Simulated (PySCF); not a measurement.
How long does B3LYP take for C8H7FO?

C8H7FO (SMILES CC(=O)c1ccccc1F) has 17 atoms, and is taken here as neutral and with spin multiplicity 1. A run at the B3LYP/def2-SVPD level (262 basis functions) finished in 19 s in PySCF, on 1 thread of an Arm Neoverse V2. Every run below took under a minute.

Neighbour distances: C–F 1.32 Å, C–O 1.21 Å, C–C 1.39 to 1.51 Å, C–H 1.09 to 1.10 Å. NMR calculation, computed with PySCF 2.14.0 (with in-house routines). Settings: pcSseg-1 (205 functions); density fitting; continuum solvent, chloroform. ωB97X-D took 34 s on 1 thread of an Arm Neoverse V2. Result: mean C shielding 50.6 ppm, mean H shielding 25.81 ppm, HOMO–LUMO gap 9.18 eV.

The geometry is the same as above. Single point, computed with PySCF 2.14.0 (with in-house routines). Settings: def2-SVPD (262 functions); density fitting; continuum solvent, chloroform. B3LYP took 19 s on 1 thread of an Arm Neoverse V2. Result: energy −483.80788 hartree, HOMO–LUMO gap 5.23 eV, dipole 5.64 D.

Times are wall-clock times, each measured once on a host shared with other jobs, which makes it rough. Results belong to these settings; their convergence is not shown here.
